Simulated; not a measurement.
# How long does r²SCAN take for ScPS4?

The system is a crystal of composition ScPS4. A relaxation of cell and atoms at the r²SCAN+rVV10 level (6 atoms, 4×6×4 k mesh) took 66 s, on 2 threads of an Intel Xeon 6975P-C (Granite Rapids). Every run below took under five minutes.

Starting cell: 6 atoms, space group P2/m, edges of 5.656, 3.431 and 5.607 Å, angles of 90°, 91.2° and 90°, 18.13 Å³ per atom. Relaxation of cell and atoms, run with an electronic-structure code. Settings: plane waves to 500 eV with PAW; a 4×6×4 k mesh; no spin polarisation. r²SCAN+rVV10 took 66 s on 2 threads of an Intel Xeon 6975P-C (Granite Rapids). Result: relaxed volume 18.74 Å³/atom, no gap.

Starting cell: 6 atoms, edges of 6.245, 3.692 and 6.245 Å, angles of 90°, 103.9° and 90°, 23.30 Å³ per atom. Relaxation of cell and atoms, run with an electronic-structure code. Further output: fields on a grid. Settings: plane waves to 420 eV with PAW; a 4×6×4 k mesh; no spin polarisation. PBEsol took 57 s on 2 threads of an Intel Xeon 6975P-C (Granite Rapids). Result: relaxed volume 18.13 Å³/atom, no gap.

The r²SCAN+rVV10 run was launched with `dft run input.yaml --threads 2 --pin off --max-ram 2211MiB --backend cpu --events-out ev --progress --plain --runs-dir out`.

Each time is the wall time of a single run on a shared host, where other jobs can slow it. The program was a development build of December 2026, and later builds may differ in speed. Results belong to these settings; their convergence is not shown here.
